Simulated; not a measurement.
# LiBeF3 at 2 levels of theory: results, times and hardware

The system is a crystal of composition LiBeF3. A run at the r²SCAN level (5 atoms, 8×6×6 k mesh) finished in 7.7 s, on 1 thread of an AMD EPYC 9R45 (Zen 5), building on an earlier run. Every run below took under ten seconds.

Cell: 5 atoms, space group Amm2, edges of 2.768, 4.848 and 4.848 Å, angles of 65.3°, 90° and 90°, 11.82 Å³ per atom. Single points with analysis of states, run with an electronic-structure code. Settings: an 8×6×6 k mesh; no spin polarisation; started from an earlier run. Hardware for each run: 1 thread of an AMD EPYC 9R45 (Zen 5).

| Method | Basis | Gap (eV) | Wall time |
| --- | --- | --- | --- |
| PBE | PAW, 420 eV | 7.53 | 4.0 s |
| r²SCAN | PAW, 500 eV | 8.28 | 7.7 s |

No ratio is drawn from the two times, since the runs differ in settings.

The r²SCAN run was launched with `dft run input.yaml --threads 1 --pin off --max-ram 2048MiB --backend cpu --events-out ev --progress --plain --runs-dir out`.

Times are wall-clock times, each measured once on a shared host, where other jobs can slow it. The program was a development build of December 2026, and later builds may differ in speed. Gaps are read on the k mesh, which can miss the band edges. Results belong to these settings; their convergence is not shown here.
